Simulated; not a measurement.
C2H8OSSi: results and run times by method

C2H8OSSi (SMILES OCSC[SiH3]) has 13 atoms, and is taken here as neutral and with spin multiplicity 1. A run at the CCSD(T)/def2-TZVPP level (289 basis functions) finished in 2.3 min, on 4 threads of an Intel Xeon Platinum 8488C (Sapphire Rapids). Every run below took under five minutes.

Neighbour distances include: C–S 1.80 to 1.81 Å, Si–C 1.88 Å, C–O 1.40 Å, Si–H 1.48 to 1.49 Å. Single points, computed with an electronic-structure code. Hardware for each run: 4 threads of an Intel Xeon Platinum 8488C (Sapphire Rapids).

Method      Basis                       Energy (hartree)  Correlation energy (hartree)  HOMO–LUMO gap (eV)  Dipole (D)  Wall time  Notes
LDA         def2-TZVPP (289 functions)  −840.16723        –                             4.85                –           1.3 s
BLYP-D4     def2-TZVPP (289 functions)  −843.95977        –                             4.89                –           1.9 s
B97M-V      def2-TZVPP (289 functions)  −843.80920        –                             5.46                –           6.5 s
r²SCAN-D4   def2-TZVPP (289 functions)  −843.86824        –                             5.48                0.83        3.6 s      also forces
HSE06-D4    def2-TZVPP (289 functions)  −843.55309        –                             6.23                –           3.2 s
PBE0-D4     def2-TZVPP (289 functions)  −843.57625        –                             7.01                –           2.9 s
r²SCAN0-D4  def2-TZVPP (289 functions)  −843.84288        –                             7.38                –           3.9 s
PBE-QIDH    def2-TZVPP (289 functions)  −843.37621        –                             –                   –           5.5 s      13 frozen orbitals
MP2         def2-QZVPP (551 functions)  −842.78269        −0.96409                      –                   –           25 s       13 frozen orbitals
RPA@PBE     def2-TZVPP (289 functions)  −843.23953        −1.51364                      –                   –           4.9 s      13 frozen orbitals
CCSD(T)     def2-TZVPP (289 functions)  −842.78364        −0.99281                      –                   –           2.3 min    13 frozen orbitals

At the same numerical settings on the same kind of machine, PBE-QIDH/def2-TZVPP took about 4.2 times as long as LDA/def2-TZVPP, RPA@PBE/def2-TZVPP about 3.8 times and CCSD(T)/def2-TZVPP about 110 times. No ratio to LDA/def2-TZVPP is drawn for r²SCAN-D4/def2-TZVPP or MP2/def2-QZVPP, since the runs differ in settings.

Each time is the wall time of a single run on a host shared with other jobs, which makes it rough. The times of the program are those of a development build of December 2026. Unless noted, its times include a search for a lower state from other starts. Results belong to these settings; their convergence is not shown here.
